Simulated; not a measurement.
# Timings for AlSnNH4: HF and r²SCAN

AlSnNH4 (SMILES [NH2+]1[AlH2-][Sn]1) has 7 atoms, and is taken here as neutral and with spin multiplicity 3, which need not be its ground state. A run at the r²SCAN-D4/def2-SVP level (78 basis functions) finished in 7.2 s, on 1 thread of an Intel Xeon at 2.5 GHz (Skylake/Cascade Lake). Every run below took under ten seconds.

Neighbour distances include: Al–Sn 2.69 Å, Sn–N 2.44 Å, Al–N 1.89 Å, Al–H 1.56 Å. Single points, computed with an electronic-structure code. Settings: unrestricted. Hardware for each run: 1 thread of an Intel Xeon at 2.5 GHz (Skylake/Cascade Lake).

| Method | Basis | Energy (hartree) | Wall time | Notes |
| --- | --- | --- | --- | --- |
| r²SCAN-D4 | def2-SVP (78 functions) | −513.78729 | 7.2 s | no search from other starts; core potential |
| HF | STO-3G (45 functions) | −6258.35156 | 2.8 s |  |

No cost ratio is given, since the runs differ in settings.

The r²SCAN-D4/def2-SVP run was launched with `dft run input.yaml --threads 1 --pin off --max-ram 2610MiB --events-out events.jsonl --progress --plain --runs-dir runs`.

Times are wall-clock times, each measured once on a host shared with other jobs, which makes it rough. The times of the program are those of a development build of December 2026. Unless noted, its times include a search for a lower state from other starts. The results hold for the settings shown, and need not be converged.
